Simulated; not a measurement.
# Timings for Mg3Si2H4O9: PBE, HSE06 and more

The system is a crystal of composition Mg3Si2H4O9. A run at the HSE06 level (18 atoms, 6×6×2 k mesh) finished in 80 s, on one NVIDIA H100 GPU and 2 threads of an AMD EPYC 7R13 (Zen 3). Every run below took under five minutes.

Cell: 18 atoms, space group P31m, edges of 5.302, 5.302 and 7.216 Å, angles of 90°, 90° and 120°, 9.76 Å³ per atom. Single points with forces, stress and bands on a path, run with an electronic-structure code. Settings: no spin polarisation. Hardware for each run: one NVIDIA H100 GPU and 2 threads of an AMD EPYC 7R13 (Zen 3).

| Method | Basis | k mesh | Gap (eV) | Pressure (GPa) | Largest force (eV/Å) | Wall time |
| --- | --- | --- | --- | --- | --- | --- |
| PBE | PAW, 420 eV | 6×6×4 | 4.47 | 5.7 | 0.358 | 7.5 s |
| r²SCAN | PAW, 500 eV | 6×6×4 | 5.09 | 0.8 | 0.073 | 8.6 s |
| HSE06 | PAW, 420 eV | 6×6×2 | 6.28 | 0.9 | 0.267 | 80 s |
| PBE0 | PAW, 420 eV | 6×6×2 | 7.03 | 0.8 | 0.263 | 84 s |

No ratio to PBE is drawn for r²SCAN, HSE06 or PBE0, since the runs differ in settings.

Starting cell: 18 atoms, space group P31m, edges of 5.336, 5.336 and 7.244 Å, angles of 90°, 90° and 120°, 9.92 Å³ per atom. Relaxation of cell and atoms, computed with an electronic-structure code. Settings: plane waves to 500 eV with PAW; a 6×6×4 k mesh; no spin polarisation. r²SCAN+rVV10 took 21 s on one NVIDIA H100 GPU and 2 threads of an AMD EPYC 7R13 (Zen 3). Result: relaxed volume 9.76 Å³/atom, gap 4.98 eV.

Each time is the wall time of a single run on a shared host, where other jobs can slow it. Other jobs may have used the GPU too. The times of the program are those of a development build of December 2026. Gaps are read on the k mesh, which can miss the band edges. The results hold for the settings shown, and need not be converged.
